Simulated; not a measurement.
CH5ISSi: results and run times by method

CH5ISSi (SMILES SC[SiH2]I) has 9 atoms, and is taken here as neutral and with spin multiplicity 1. A run at the CCSD(T)/def2-TZVPP level (235 basis functions) finished in 32 s, on 4 threads of an Intel Xeon 6975P-C (Granite Rapids). Every run below took under a minute.

Neighbour distances include: Si–I 2.45 Å, C–S 1.81 Å, Si–C 1.87 Å, S–H 1.34 Å. Single points, run with an electronic-structure code. Settings: core potential. Each one ran with 4 threads of an Intel Xeon 6975P-C (Granite Rapids).

Method     Basis                       Energy (hartree)  Correlation energy (hartree)  HOMO–LUMO gap (eV)  Dipole (D)  Wall time  Notes
LDA        def2-TZVPP (235 functions)  −1023.24347       –                             4.10                –           0.75 s
BLYP-D4    def2-TZVPP (235 functions)  −1026.51248       –                             4.21                –           1.1 s
B97M-V     def2-TZVPP (235 functions)  −1026.39501       –                             4.87                –           4.0 s
r²SCAN-D4  def2-TZVPP (235 functions)  −1026.62497       –                             4.81                1.51        2.4 s      also forces
BHLYP-D4   def2-TZVPP (235 functions)  −1026.52185       –                             8.33                –           1.7 s
HSE06-D4   def2-TZVPP (235 functions)  −1026.27828       –                             5.54                –           1.9 s
PBE0-D4    def2-TZVPP (235 functions)  −1026.29698       –                             6.31                –           1.9 s
PBE-QIDH   def2-TZVPP (235 functions)  −1025.96219       –                             –                   –           3.0 s      15 frozen orbitals
MP2        def2-QZVPP (429 functions)  −1025.19249       −1.18403                      –                   –           9.5 s      15 frozen orbitals
RPA@PBE    def2-TZVPP (235 functions)  −1025.39075       −1.45643                      –                   –           2.9 s      15 frozen orbitals
CCSD(T)    def2-TZVPP (235 functions)  −1025.00736       −1.02239                      –                   –           32 s       15 frozen orbitals

With matching settings and hardware, PBE-QIDH/def2-TZVPP took about 2.8 times as long as BLYP-D4/def2-TZVPP, RPA@PBE/def2-TZVPP about 2.7 times and CCSD(T)/def2-TZVPP about 30 times. No ratio to BLYP-D4/def2-TZVPP is drawn for r²SCAN-D4/def2-TZVPP or MP2/def2-QZVPP, since the runs differ in settings.

The CCSD(T)/def2-TZVPP run was launched with:
    dft run in.yaml --threads 4 --pin off --events-out ev --progress --plain --max-ram 10444MiB

Times are wall-clock times, each measured once on a host shared with other jobs, which makes it rough. The times of the program are those of a development build of December 2026. Unless noted, its times include a search for a lower state from other starts. Results belong to these settings; their convergence is not shown here.
